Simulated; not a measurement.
# How long does HSE06 take for Al32P31O?

The system is a supercell of composition Al32P31O. A run at the HSE06 level (64 atoms, 1×1×1 shifted k mesh) took 20 s, on one NVIDIA GB200 GPU and 8 threads of an Arm Neoverse V2. Every run below took under a minute.

Cell: 64 atoms, edges of 10.940 Å, angles of 90°, 20.46 Å³ per atom. Single points with forces, populations and analysis of states, run with an electronic-structure code. Settings: plane waves to 420 eV with PAW; a 1×1×1 shifted k mesh; spin-polarised; symmetry off.
- PBE: 5.5 s on one NVIDIA H100 GPU and 2 threads of an AMD EPYC 7R13 (Zen 3); gap 0.22 eV, largest force 0.068 eV/Å, net moment 1.00 μB
- HSE06: 20 s on one NVIDIA GB200 GPU and 8 threads of an Arm Neoverse V2; gap 0.57 eV, largest force 0.063 eV/Å, net moment 1.00 μB

No ratio is drawn from the two times, since the runs differ in hardware. The gap is 0.35 eV wider with HSE06 than with PBE.

The HSE06 run was launched with `dft run in.yaml --threads 8 --pin off --max-ram 118750MiB --runs-dir r --events-out ev --progress --plain --backend cuda --devices 0, --max-vram 170GiB`.

Times are wall-clock times, each measured once on a host shared with other jobs, which makes it rough. Other jobs may have used the GPU too. The program was a development build of December 2026, and later builds may differ in speed. With spin, its times can include a search for a lower state. Gaps lie between the cell's highest filled and lowest empty level on the k mesh. Results belong to these settings; their convergence is not shown here.
